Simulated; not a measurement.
CH4NS: results and run times by method

CH4NS (SMILES CN=[SH+]) has 7 atoms, and is taken here with a charge of +1 and with spin multiplicity 1. A run at the r²SCAN-D4/def2-SVP level (66 basis functions) finished in 2.2 s, on 1 thread of an Intel Xeon at 2.5 GHz (Skylake/Cascade Lake). Every run below took under ten seconds.

Neighbour distances: N–S 1.53 Å, C–N 1.38 Å, S–H 1.38 Å, C–H 1.09 to 1.10 Å. Single points, run with an electronic-structure code. Hardware for each run: 1 thread of an Intel Xeon at 2.5 GHz (Skylake/Cascade Lake).

Method     Basis                    Energy (hartree)  Wall time  Notes
r²SCAN-D4  def2-SVP (66 functions)  −492.80718        2.2 s      no search from other starts
HF         STO-3G (23 functions)    −486.34973        0.31 s

No ratio is drawn from the two times, since the runs differ in settings.

The r²SCAN-D4/def2-SVP run was launched with:
    dft run input.yaml --threads 1 --pin off --max-ram 2610MiB --events-out events.jsonl --progress --plain --runs-dir runs

Times are wall-clock times, each measured once on a host shared with other jobs, which makes it rough. The times of the program are those of a development build of December 2026. Unless noted, its times include a search for a lower state from other starts. Results belong to these settings; their convergence is not shown here.
